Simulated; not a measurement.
Timings for AlSiN: PBE, RPA@PBE and more

AlSiN has 3 atoms, and is taken here with a charge of +1 and with spin multiplicity 2. A run at the RPA@PBE/cc-pVTZ level (98 basis functions) finished in 3.0 s, on one NVIDIA H100 GPU and 2 threads of an AMD EPYC 7R13 (Zen 3). Every run below took under a minute.

Neighbour distances: Al–Si 2.46 Å, Si–N 1.58 Å. Single points, run with an electronic-structure code. Settings: cc-pVTZ (98 functions); unrestricted.

Method   Energy (hartree)  Correlation energy (hartree)  Wall time  Hardware                                            Notes
PBE      −585.94275        –                             1.6 s      1 × NVIDIA H100 + 2 threads, AMD EPYC 7R13 (Zen 3)
r²SCAN   −586.18874        –                             3.0 s      1 × NVIDIA H100 + 2 threads, AMD EPYC 7R13 (Zen 3)
HF       −584.94869        –                             17 s       1 thread, AMD EPYC 7R13 (Zen 3)
B3LYP    −586.31219        –                             2.3 s      1 × NVIDIA H100 + 2 threads, AMD EPYC 7R13 (Zen 3)
PBE0     −585.96759        –                             2.9 s      1 × NVIDIA H100 + 2 threads, AMD EPYC 7R13 (Zen 3)
ωB97M-V  −586.22638        –                             4.3 s      1 × NVIDIA H100 + 2 threads, AMD EPYC 7R13 (Zen 3)
B2PLYP   −585.99511        –                             5.5 s      1 × NVIDIA H100 + 2 threads, AMD EPYC 7R13 (Zen 3)  11 frozen orbitals
RPA@PBE  −585.46051        −0.60736                      3.0 s      1 × NVIDIA H100 + 2 threads, AMD EPYC 7R13 (Zen 3)  11 frozen orbitals

No ratio to PBE is drawn for the higher levels, because of searches for a lower state. ⟨S²⟩ of the unrestricted determinant reaches 1.73, against 0.75 for a pure spin state.

The RPA@PBE run was launched with:
    dft run in.yaml --threads 2 --pin off --events-out ev --progress --plain --max-ram 16896MiB --backend cuda --devices 0, --max-vram 18GiB

Times are wall-clock times, each measured once on a shared host, where other jobs can slow it. Other jobs may have used the GPU too. The times of the program are those of a development build of December 2026. Unless noted, its times include a search for a lower state from other starts. Results belong to these settings; their convergence is not shown here.
